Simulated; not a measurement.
# The cost of calculations on C2H7LiO2Sn

C2H7LiO2Sn has 13 atoms, and is taken here as neutral and with spin multiplicity 3, which need not be its ground state. A run at the PBE0/def2-SVPD level (186 basis functions) needed 35 s, on 2 threads of an Intel Xeon at 2.5 GHz (Skylake/Cascade Lake). Every run below took under a minute.

Neighbour distances include: Sn–O 2.16 to 2.17 Å, Sn–C 2.23 Å, Li–Sn 2.85 Å, C–C 1.52 Å. Single point, run with an electronic-structure code. Settings: def2-SVPD (186 functions); unrestricted; core potential. PBE0 took 35 s on 2 threads of an Intel Xeon at 2.5 GHz (Skylake/Cascade Lake). Result: energy −452.27685 hartree.

Another geometry was used too. Neighbour distances include: Sn–O 2.23 Å, Sn–C 2.30 Å, Li–Sn 2.82 Å, C–C 1.52 Å. Single point, computed with an electronic-structure code. Settings: def2-SVP (126 functions); unrestricted; no search from other starts; core potential. r²SCAN-D4 took 14 s on 2 threads of an Intel Xeon at 2.5 GHz (Skylake/Cascade Lake). Result: energy −452.47588 hartree.

The PBE0/def2-SVPD run was launched with `dft run input.yaml --threads 2 --pin off --max-ram 4350MiB --events-out events.jsonl --progress --plain --runs-dir runs`.

Each time is the wall time of a single run on a host shared with other jobs, which makes it rough. The times of the program are those of a development build of December 2026. Unless noted, its times include a search for a lower state from other starts. The results hold for the settings shown, and need not be converged.
